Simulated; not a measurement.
What revPBE and revPBE0 cost for C2H8Cl2O4W

C2H8Cl2O4W has 17 atoms, and is taken here with a charge of +1 and with spin multiplicity 2. A run at the revPBE0-D3(BJ)-ATM/def2-SVP level (192 basis functions) took 60 s, on 4 threads of an AMD EPYC 7R13 (Zen 3). Every run below took under five minutes.

Neighbour distances include: W–Cl 2.38 Å, W–O 1.84 to 1.90 Å, C–O 1.40 Å, O–H 0.96 Å. Single point with forces, computed with an electronic-structure code. Settings: def2-TZVP (348 functions); unrestricted; scalar-relativistic; core potential. revPBE took 47 s on one NVIDIA H100 GPU and 4 threads of an AMD EPYC 7R13 (Zen 3). Result: energy −1372.01870 hartree.

Another geometry was used too. Neighbour distances include: W–Cl 2.36 to 2.42 Å, W–O 1.75 to 1.94 Å, C–O 1.39 to 1.49 Å, O–H 0.92 to 1.00 Å. The geometry need not be a minimum. Single point with forces, run with an electronic-structure code. Settings: def2-SVP (192 functions); restricted open-shell; density fitting; core potential. revPBE0-D3(BJ)-ATM took 60 s on 4 threads of an AMD EPYC 7R13 (Zen 3). Result: energy −1368.37075 hartree.

The revPBE0-D3(BJ)-ATM/def2-SVP run was launched with:
    dft run in.yaml --threads 4 --pin off --events-out ev --progress --plain --max-ram 46080MiB --backend cpu

Each time is the wall time of a single run on a host shared with other jobs, which makes it rough. Other jobs may have used the GPU too. The times of the program are those of a development build of December 2026. Unless noted, its times include a search for a lower state from other starts. The results hold for the settings shown, and need not be converged.
